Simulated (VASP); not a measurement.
Ti8C7 at 3 levels of theory: results, times and hardware

The system is a supercell of composition Ti8C7. A run at the r²SCAN level (15 atoms, 4×4×4 k mesh) took 25 min in VASP, with 1 MPI rank on an Intel Xeon (Emerald Rapids).

Cell: 15 atoms, edges of 6.127 Å, angles of 60°, 10.84 Å³ per atom. Single points with forces and stress, computed with VASP 6.6.1. Settings: a 4×4×4 k mesh; no spin polarisation.

Method  Basis                   Gap (eV)  Pressure (GPa)  Largest force (eV/Å)  Wall time  Hardware                                 Notes
LDA     PAW (C, Ti_sv), 520 eV  none      −12.0           0.216                 11 min     1 MPI rank, AMD EPYC (Zen 5)             also fields on a grid
PBEsol  PAW (C, Ti_sv), 520 eV  none      −6.9            0.110                 11 min     1 MPI rank, AMD EPYC (Zen 5)             also fields on a grid
r²SCAN  PAW (C, Ti_sv), 580 eV  none      −0.8            0.007                 25 min     1 MPI rank, Intel Xeon (Emerald Rapids)

No ratio to LDA is drawn for r²SCAN, since the runs differ in hardware and settings. The time of r²SCAN includes a first step with PBE, which took 7.8 min.

Each step of the r²SCAN run was launched with:
    mpirun -np 1 vasp_std > vasp.out

Each time is the wall time of a single run on a host shared with other jobs, which makes it rough. The results hold for the settings shown, and need not be converged.
